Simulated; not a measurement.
# What r²SCAN and PBE0 cost for GeSiH5OCl

GeSiH5OCl (SMILES Cl[SiH2][O][GeH3]) has 9 atoms, and is taken here as neutral and with spin multiplicity 3, which need not be its ground state. A run at the PBE0/def2-TZVPD level (228 basis functions) took 32 s, on 2 threads of an Intel Xeon Gold 6455B (Sapphire Rapids).

Neighbour distances include: Ge–O 1.82 Å, Si–Cl 2.08 Å, Si–O 1.64 Å, Ge–H 1.53 Å. Single point, computed with an electronic-structure code. Settings: def2-TZVPD (228 functions); unrestricted. PBE0 took 32 s on 2 threads of an Intel Xeon Gold 6455B (Sapphire Rapids). Result: energy −2904.23458 hartree.

Another geometry was used too. Neighbour distances include: Ge–O 1.74 Å, Si–Cl 2.00 Å, Si–O 1.62 Å, Ge–H 1.49 to 1.50 Å. Single point, computed with an electronic-structure code. Settings: def2-SVP (107 functions); unrestricted; no search from other starts. r²SCAN-D4 took 3.3 s on 2 threads of an Intel Xeon Gold 6455B (Sapphire Rapids). Result: energy −2904.11867 hartree.

The PBE0/def2-TZVPD run was launched with `dft run input.yaml --threads 2 --pin off --max-ram 4350MiB --events-out events.jsonl --progress --plain --runs-dir runs`.

Times are wall-clock times, each measured once on a shared host, where other jobs can slow it. The program was a development build of December 2026, and later builds may differ in speed. Unless noted, its times include a search for a lower state from other starts. The results hold for the settings shown, and need not be converged.
